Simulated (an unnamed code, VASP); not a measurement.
# How long does r²SCAN take for HfPbO3?

The system is a crystal of composition HfPbO3. A relaxation of cell and atoms at the r²SCAN+rVV10 level (10 atoms, 8×8×4 k mesh) needed 2.0 min in the unnamed code, on 4 threads of an Arm Neoverse V1.

Starting cell: 10 atoms, space group Cmcm, edges of 6.202, 6.202 and 7.151 Å, angles of 90°, 90° and 151.5°, 13.13 Å³ per atom. Relaxation of cell and atoms, run with the unnamed code. Settings: plane waves to 500 eV with PAW; an 8×8×4 k mesh; no spin polarisation. r²SCAN+rVV10 took 2.0 min on 4 threads of an Arm Neoverse V1. Result: relaxed volume 13.15 Å³/atom, gap 0.88 eV.

The cell is the same as at the start above. Single point with forces and stress, computed with VASP 6.6.1. Settings: plane waves to 600 eV with PAW (Hf_pv, O, Pb_d); a 6×6×4 k mesh; no spin polarisation; PBEsol. Result: gap 0.63 eV, pressure −1.5 GPa, largest force 0.175 eV/Å.

The r²SCAN+rVV10 run was launched with `dft run input.yaml --threads 4 --pin off --max-ram 4608MiB --backend cpu --events-out ev --progress --plain --runs-dir out`.

Times are wall-clock times, each measured once on a shared host, where other jobs can slow it. The unnamed code was a development build of December 2026, and later builds may differ in speed. Gaps are read on the k mesh, which can miss the band edges. The results hold for the settings shown, and need not be converged.
